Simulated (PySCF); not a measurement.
# C2H8NSi at 2 levels of theory: results, times and hardware

C2H8NSi (SMILES CC[NH+]=[SiH2]) has 12 atoms, and is taken here with a charge of +1 and with spin multiplicity 1. A run at the B3LYP-D3(BJ)/def2-TZVP level (178 basis functions) needed 27 s in PySCF, on 1 thread of an Intel Xeon at 2.5 GHz.

Neighbour distances include: Si–N 1.67 Å, C–N 1.47 Å, C–C 1.52 Å, Si–H 1.45 Å. Single points, computed with PySCF 2.14.0 (with in-house routines). Settings: def2-TZVP (178 functions); density fitting. Hardware for each run: 1 thread of an Intel Xeon at 2.5 GHz.
- B3LYP-D3(BJ): 27 s; energy −425.10683 hartree, HOMO–LUMO gap 5.39 eV
- TPSSh: 46 s; energy −425.09394 hartree, HOMO–LUMO gap 4.77 eV

No cost ratio is given, since the runs differ in settings.

Times are wall-clock times, each measured once on a host shared with other jobs, which makes it rough. Results belong to these settings; their convergence is not shown here.
